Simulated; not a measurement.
# What HF and r²SCAN cost for C10ClCo2O9Rh

C10ClCo2O9Rh has 23 atoms, and is taken here as neutral and with spin multiplicity 1. A run at the r²SCAN-D4/def2-SVP level (377 basis functions) took 14 s, on 8 threads of an Intel Xeon Platinum 8375C (Ice Lake). Every run below took under a minute.

Neighbour distances include: Rh–Co 2.49 to 2.53 Å, Co–Co 2.38 Å, Rh–C 1.90 to 2.07 Å, Co–Cl 2.25 Å. Single points, computed with an electronic-structure code. Each one ran with 8 threads of an Intel Xeon Platinum 8375C (Ice Lake).
- r²SCAN-D4 (def2-SVP, 377 functions; no search from other starts; core potential): 14 s; energy −4392.85501 hartree, HOMO–LUMO gap 1.96 eV
- HF (STO-3G, 167 functions): 35 s; energy −8865.34186 hartree

No ratio is drawn from the two times, since the runs differ in settings.

The r²SCAN-D4/def2-SVP run was launched with `dft run input.yaml --threads 8 --pin off --max-ram 27840MiB --events-out events.jsonl --progress --plain --runs-dir runs`.

Times are wall-clock times, each measured once on a host shared with other jobs, which makes it rough. The program was a development build of December 2026, and later builds may differ in speed. Unless noted, its times include a search for a lower state from other starts. Results belong to these settings; their convergence is not shown here.
